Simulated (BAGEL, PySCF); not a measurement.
# CH5OPSi at 4 levels of theory: results, times and hardware

CH5OPSi (SMILES O=C[SiH2]P) has 9 atoms, and is taken here as neutral and with spin multiplicity 1. A run at the B3LYP/def2-SVP level (89 basis functions) finished in 14 s in BAGEL, on 1 thread of an Intel Xeon Platinum 8259CL (Cascade Lake). Every run below took under a minute.

Neighbour distances include: Si–P 2.25 Å, Si–C 1.92 Å, C–O 1.20 Å, P–H 1.39 Å. Single points, run with BAGEL 1.2.2. Settings: def2-SVP (89 functions); density fitting with qzvpp-jkfit. Hardware for each run: 1 thread of an Intel Xeon Platinum 8259CL (Cascade Lake).

| Method | Energy (hartree) | HOMO–LUMO gap (eV) | Dipole (D) | Wall time |
| --- | --- | --- | --- | --- |
| HF | −744.99636 | 12.53 | 2.19 | 2.9 s |
| B3LYP | −746.90488 | 4.84 | 1.69 | 14 s |
| PBE0 | −746.48270 | 5.27 | 1.69 | 14 s |

No ratio to HF is drawn for B3LYP or PBE0, because of a very short run.

Another geometry was used too. Neighbour distances include: Si–P 2.26 Å, Si–C 1.94 Å, C–O 1.21 Å, P–H 1.43 Å. NMR calculation, computed with PySCF 2.14.0 (with in-house routines). Settings: pcSseg-1 (107 functions); density fitting. BP86 took 8.1 s on 1 thread of an AMD EPYC 7B13 (Zen 3). Result: mean C shielding −57.8 ppm, mean H shielding 26.29 ppm, HOMO–LUMO gap 2.97 eV.

The B3LYP/def2-SVP run was launched with `BAGEL_NUM_THREADS=1 BAGEL input.json > input.out`.

Each time is the wall time of a single run on a shared host, where other jobs can slow it. Results belong to these settings; their convergence is not shown here.
